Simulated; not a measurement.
# The cost of calculations on C3H3NSSe

C3H3NSSe (SMILES [SeH]c1ccsn1) has 9 atoms, and is taken here as neutral and with spin multiplicity 1. A run at the CCSD(T)/def2-SVP level (121 basis functions) took 25 s, on 2 threads of an Intel Xeon at 2.7 GHz.

Neighbour distances include: C–Se 1.92 Å, N–S 1.68 Å, C–S 1.72 Å, C–N 1.31 Å. Single points, run with an electronic-structure code. Each run used 2 threads of an Intel Xeon at 2.7 GHz.

| Method | Basis | Energy (hartree) | Correlation energy (hartree) | Wall time | Notes |
| --- | --- | --- | --- | --- | --- |
| MP2 | def2-TZVPP (256 functions) | −2968.33630 | −1.12161 | 17 s | 18 frozen orbitals |
| CCSD(T) | def2-SVP (121 functions) | −2967.56447 | −0.98767 | 25 s | 18 frozen orbitals |

No cost ratio is given, since the runs differ in settings.

Another geometry was used too. Neighbour distances include: C–Se 1.89 Å, N–S 1.63 Å, C–S 1.71 Å, C–N 1.31 Å. Single point, run with an electronic-structure code. Settings: def2-SVP (121 functions); no search from other starts. r²SCAN-D4 took 2.8 s on 2 threads of an Intel Xeon at 2.7 GHz. Result: energy −2969.92600 hartree.

The CCSD(T)/def2-SVP run was launched with `dft run input.yaml --threads 2 --pin off --max-ram 4350MiB --events-out events.jsonl --progress --plain --runs-dir runs`.

Times are wall-clock times, each measured once on a host shared with other jobs, which makes it rough. The program was a development build of December 2026, and later builds may differ in speed. Unless noted, its times include a search for a lower state from other starts. The results hold for the settings shown, and need not be converged.
